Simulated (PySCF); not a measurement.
# How long does B3LYP take for CH7GeN3?

CH7GeN3 (SMILES C=[N][GeH]([NH2])[NH2]) has 12 atoms, and is taken here as neutral and with spin multiplicity 1. A run at the B3LYP/def2-SVP level (123 basis functions) needed 2.0 min in PySCF, on 1 thread of an Intel Xeon at 2.5 GHz (Skylake/Cascade Lake).

Neighbour distances include: Ge–N 1.81 to 1.86 Å, C–N 1.25 Å, Ge–H 1.50 Å, N–H 1.01 Å. Single points with forces, run with PySCF 2.14.0. Hardware for each run: 1 thread of an Intel Xeon at 2.5 GHz (Skylake/Cascade Lake).
- BLYP (def2-TZVP, 214 functions): 11 min; energy −2283.64916 hartree, HOMO–LUMO gap 3.55 eV, dipole 2.16 D
- TPSS (aug-cc-pVDZ, 191 functions): 7.3 min; energy −2283.58311 hartree, HOMO–LUMO gap 3.75 eV, dipole 2.14 D
- HF (def2-SVP, 123 functions): 51 s; energy −2280.24451 hartree, HOMO–LUMO gap 13.74 eV, dipole 2.73 D
- B3LYP (def2-SVP, 123 functions): 2.0 min; energy −2283.20415 hartree, HOMO–LUMO gap 5.58 eV, dipole 2.31 D
- PBE0 (def2-SVP, 123 functions): 2.1 min; energy −2282.65878 hartree, HOMO–LUMO gap 6.05 eV, dipole 2.38 D

With matching settings and hardware, PBE0/def2-SVP took about 2.4 times as long as HF/def2-SVP.

The B3LYP/def2-SVP run was launched with `OMP_NUM_THREADS=1 python run.py`.

Each time is the wall time of a single run on a host shared with other jobs, which makes it rough. Results belong to these settings; their convergence is not shown here.
